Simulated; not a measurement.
Timings for In3N4: PBE, CCSD(T) and more

In3N4 has 7 atoms, and is taken here with a charge of −1 and with spin multiplicity 1. A run at the CCSD(T)/def2-SVPD level (176 basis functions) needed 80 s, on 4 threads of an Intel Xeon 6975P-C (Granite Rapids), building on an earlier run. Every run below took under five minutes.

Neighbour distances: In–In 3.51 Å, In–N 2.43 Å, N–N 1.17 Å. Single points, run with an electronic-structure code. Settings: no search from other starts; core potential; started from an earlier run. Hardware for each run: 4 threads of an Intel Xeon 6975P-C (Granite Rapids).

Method        Basis                       Energy (hartree)  Correlation energy (hartree)  HOMO–LUMO gap (eV)  Wall time  Notes
PBE-D4        def2-TZVPD (316 functions)  −789.41851        –                             0.50                3.4 s      also forces
r²SCAN-D4     def2-TZVPD (316 functions)  −789.71042        –                             0.74                5.5 s
CAM-B3LYP-D4  def2-TZVPD (316 functions)  −789.43018        –                             3.24                8.5 s
HSE06-D4      def2-TZVPD (316 functions)  −789.34425        –                             1.05                6.5 s
PBE0-D4       def2-TZVPD (316 functions)  −789.35639        –                             1.71                8.5 s
PBE-QIDH      def2-TZVPD (316 functions)  −788.68532        –                             –                   11 s       16 frozen orbitals
MP2           def2-TZVPD (316 functions)  −787.24401        −1.73877                      –                   26 s       16 frozen orbitals
CCSD(T)       def2-SVPD (176 functions)   −786.30899        −1.06947                      –                   80 s       16 frozen orbitals

No ratio to PBE-D4/def2-TZVPD is drawn for the higher levels, since the runs differ in settings. The highest filled level lies above zero in at least one run, where the extra charge is then held only by the finite basis.

The CCSD(T)/def2-SVPD run was launched with:
    dft run in.yaml --threads 4 --pin off --events-out ev --progress --plain --max-ram 4787MiB

Each time is the wall time of a single run on a host shared with other jobs, which makes it rough. The program was a development build of December 2026, and later builds may differ in speed. Results belong to these settings; their convergence is not shown here.
